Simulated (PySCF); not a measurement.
# What BLYP and CAM-B3LYP cost for C2H3ErO2

C2H3ErO2 has 8 atoms, and is taken here with a charge of +2 and with spin multiplicity 1. A run at the CAM-B3LYP level (104 basis functions) took 7.2 s in PySCF, on 2 threads of an Arm Neoverse V1, building on an earlier run. Every run below took under a minute.

Neighbour distances include: Er–O 2.08 to 2.09 Å, Er–C 2.51 Å, C–O 1.32 Å, C–C 1.46 Å. Single points with forces, run with PySCF 2.14.0. Settings: Er lcecp-1-SVP with ECP57, O def2-SVP, C def2-SVP, H def2-SVP (104 functions); density fitting; 11 f electrons in the core, outside the multiplicity; started from an earlier run. Hardware for each run: 2 threads of an Arm Neoverse V1.

| Method | Energy (hartree) | HOMO–LUMO gap (eV) | Wall time |
| --- | --- | --- | --- |
| BLYP | −265.87077 | 3.65 | 6.4 s |
| CAM-B3LYP | −265.81862 | 8.37 | 7.2 s |
| TPSSh | −265.95580 | 5.11 | 10 s |
| ωB97X | −265.89273 | 10.92 | 11 s |

No ratio to BLYP is drawn for CAM-B3LYP, TPSSh or ωB97X, because of a start from an earlier run.

The CAM-B3LYP run was launched with `OMP_NUM_THREADS=2 python run.py`.

Each time is the wall time of a single run on a host shared with other jobs, which makes it rough. The results hold for the settings shown, and need not be converged.
